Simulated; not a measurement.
# C3H5ClO2 at 11 levels of theory: results, times and hardware

C3H5ClO2 (SMILES C=CC(O)(O)Cl) has 11 atoms, and is taken here as neutral and with spin multiplicity 1. A run at the CCSD(T)/def2-TZVPP level (267 basis functions) took 5.1 min, on 4 threads of an Arm Neoverse V1.

Neighbour distances include: C–Cl 1.82 Å, C–O 1.37 to 1.39 Å, C–C 1.32 to 1.49 Å, O–H 0.96 to 0.97 Å. Single points, computed with an electronic-structure code. Each one ran with 4 threads of an Arm Neoverse V1.

| Method | Basis | Energy (hartree) | Correlation energy (hartree) | HOMO–LUMO gap (eV) | Dipole (D) | Wall time | Notes |
| --- | --- | --- | --- | --- | --- | --- | --- |
| BLYP-D4 | def2-TZVPP (267 functions) | −728.01952 | – | 5.12 | – | 2.7 s |  |
| revPBE-D4 | def2-TZVPP (267 functions) | −727.94238 | – | 5.16 | – | 2.5 s |  |
| B97M-V | def2-TZVPP (267 functions) | −727.91795 | – | 5.76 | – | 12 s |  |
| r²SCAN-D4 | def2-TZVPP (267 functions) | −727.91014 | – | 5.63 | 2.41 | 6.0 s | also forces |
| HSE06-D4 | def2-TZVPP (267 functions) | −727.61488 | – | 6.66 | – | 3.7 s |  |
| LC-ωPBE | def2-TZVPP (267 functions) | −727.78669 | – | 12.57 | – | 2.9 s |  |
| PBE0-D4 | def2-TZVPP (267 functions) | −727.63636 | – | 7.45 | – | 3.6 s |  |
| B2PLYP | def2-TZVPP (267 functions) | −727.74790 | – | – | – | 7.0 s | 10 frozen orbitals |
| MP2 | def2-QZVPP (505 functions) | −727.11029 | −1.24607 | – | – | 32 s | 10 frozen orbitals |
| RPA@PBE | def2-TZVPP (267 functions) | −727.59317 | −1.82110 | – | – | 7.5 s | 10 frozen orbitals |
| CCSD(T) | def2-TZVPP (267 functions) | −727.08274 | −1.24314 | – | – | 5.1 min | 10 frozen orbitals |

At the same numerical settings on the same kind of machine, B2PLYP/def2-TZVPP took about 2.6 times as long as BLYP-D4/def2-TZVPP, RPA@PBE/def2-TZVPP about 2.8 times and CCSD(T)/def2-TZVPP about 110 times. No ratio to BLYP-D4/def2-TZVPP is drawn for r²SCAN-D4/def2-TZVPP or MP2/def2-QZVPP, since the runs differ in settings.

The CCSD(T)/def2-TZVPP run was launched with `dft run in.yaml --threads 4 --pin off --events-out ev --progress --plain --max-ram 10444MiB`.

Each time is the wall time of a single run on a host shared with other jobs, which makes it rough. The times of the program are those of a development build of December 2026. Unless noted, its times include a search for a lower state from other starts. The results hold for the settings shown, and need not be converged.
